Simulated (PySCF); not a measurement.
# What HF and CCSD(T) cost for PH4S

PH4S (SMILES [PH3+]S) has 6 atoms, and is taken here with a charge of +1 and with spin multiplicity 1. A run at the CCSD(T)/ma-def2-TZVP level (106 basis functions) needed 21 s in PySCF, on 1 thread of an Arm Neoverse V1.

Neighbour distances: P–S 2.05 Å, S–H 1.36 Å, P–H 1.41 Å. Single points, computed with PySCF 2.14.0 (with in-house routines). Each run used 1 thread of an Arm Neoverse V1.
- HF (ma-def2-TZVP, 106 functions; density fitting): 0.42 s; energy −740.36589 hartree, HOMO–LUMO gap 13.44 eV
- ωB97X-D3(BJ) (def2-TZVP, 98 functions; density fitting): 1.3 s; energy −741.72780 hartree, HOMO–LUMO gap 11.76 eV
- MP2 (ma-def2-TZVP, 106 functions; 10 frozen orbitals): 2.0 s; energy −740.68000 hartree, correlation energy −0.31406 hartree
- CCSD(T) (ma-def2-TZVP, 106 functions; 10 frozen orbitals): 21 s; energy −740.73834 hartree, correlation energy −0.37240 hartree

No ratio to HF/ma-def2-TZVP is drawn for ωB97X-D3(BJ)/def2-TZVP, MP2/ma-def2-TZVP or CCSD(T)/ma-def2-TZVP, since the runs differ in settings. MP2/ma-def2-TZVP gives 84 % of the correlation energy of CCSD(T)/ma-def2-TZVP.

Each time is the wall time of a single run on a shared host, where other jobs can slow it. Results belong to these settings; their convergence is not shown here.
